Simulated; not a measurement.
# Timings for Cs3Al2: PBEsol and r²SCAN

The system is a crystal of composition Cs3Al2. A run at the r²SCAN level (5 atoms, 6×6×6 k mesh) took 11 s, on 1 thread of an Intel Xeon 6975P-C (Granite Rapids). Every run below took under five minutes.

Starting cell: 5 atoms, space group R-3m, edges of 15.373 Å, angles of 17.5°, 57.25 Å³ per atom. Relaxation of cell and atoms, run with an electronic-structure code. Settings: plane waves to 420 eV with PAW; a 12×12×12 k mesh; no spin polarisation. PBEsol took 4.6 min on 1 thread of an Intel Xeon Platinum 8259CL (Cascade Lake). Result: relaxed volume 57.68 Å³/atom, no gap.

Another cell: 5 atoms, space group R-3m, edges of 7.073 Å, angles of 48.9°, 36.89 Å³ per atom. Single point with forces and stress, run with an electronic-structure code. Settings: plane waves to 500 eV with PAW; a 6×6×6 k mesh; no spin polarisation. r²SCAN took 11 s on 1 thread of an Intel Xeon 6975P-C (Granite Rapids). Result: no gap, pressure 2.2 GPa, largest force 0.499 eV/Å.

The r²SCAN run was launched with `dft run input.yaml --threads 1 --pin off --max-ram 2560MiB --backend cpu --events-out ev --progress --plain --runs-dir out`.

Times are wall-clock times, each measured once on a host shared with other jobs, which makes it rough. The times of the program are those of a development build of December 2026. Results belong to these settings; their convergence is not shown here.
